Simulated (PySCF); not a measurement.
# What CAM-B3LYP and PBE0 cost for AlH3ClF3

AlH3ClF3 has 8 atoms, and is taken here as neutral and with spin multiplicity 1. An NMR calculation at the PBE0/pcSseg-2 level (236 basis functions) took 24 s in PySCF, on 1 thread of an Arm Neoverse V1.

Neighbour distances: Al–Cl 2.11 Å, Al–F 1.75 to 1.92 Å, Al–H 1.56 Å, F–H 0.99 to 1.01 Å. No bond of normal length joins AlH2ClF2 and HF, which come within 1.36 Å. TDDFT calculation with polarisability, computed with PySCF 2.14.0 (with in-house routines). Settings: def2-SVPD (144 functions); density fitting. CAM-B3LYP (6 singlets and 2 triplets) took 15 s on 1 thread of an Arm Neoverse V1. Result: lowest singlet excitation 8.00 eV, HOMO–LUMO gap 11.00 eV.

The geometry is the same as above. NMR calculation with field gradients, computed with PySCF 2.14.0 (with in-house routines). Settings: pcSseg-2 (236 functions); density fitting. PBE0 took 24 s on 1 thread of an Arm Neoverse V1. Result: mean H shielding 20.66 ppm, HOMO–LUMO gap 9.14 eV.

Times are wall-clock times, each measured once on a host shared with other jobs, which makes it rough. The results hold for the settings shown, and need not be converged.
